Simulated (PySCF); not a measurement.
# Timings for C5H11N: revPBE and PBE0

C5H11N (SMILES C=CC(C)NC) has 17 atoms, and is taken here as neutral and with spin multiplicity 1. An NMR calculation at the PBE0/pcSseg-1 level (157 basis functions) needed 14 s in PySCF, on 1 thread of an Arm Neoverse V2.

Neighbour distances: C–N 1.45 to 1.46 Å, C–C 1.32 to 1.53 Å, N–H 1.02 Å, C–H 1.08 to 1.11 Å. NMR calculations with field gradients, computed with PySCF 2.14.0 (with in-house routines). Settings: density fitting. Hardware for each run: 1 thread of an Arm Neoverse V2.

| Method | Basis | Mean C shielding (ppm) | Mean H shielding (ppm) | HOMO–LUMO gap (eV) | Wall time | Notes |
| --- | --- | --- | --- | --- | --- | --- |
| revPBE | 6-311+G(2d,p) (228 functions) | 106.6 | 29.11 | 4.38 | 46 s | also a triplet excitation |
| PBE0 | pcSseg-1 (157 functions) | 105.4 | 28.87 | 6.88 | 14 s |  |

No cost ratio is given, since the runs differ in settings.

Times are wall-clock times, each measured once on a shared host, where other jobs can slow it. Results belong to these settings; their convergence is not shown here.
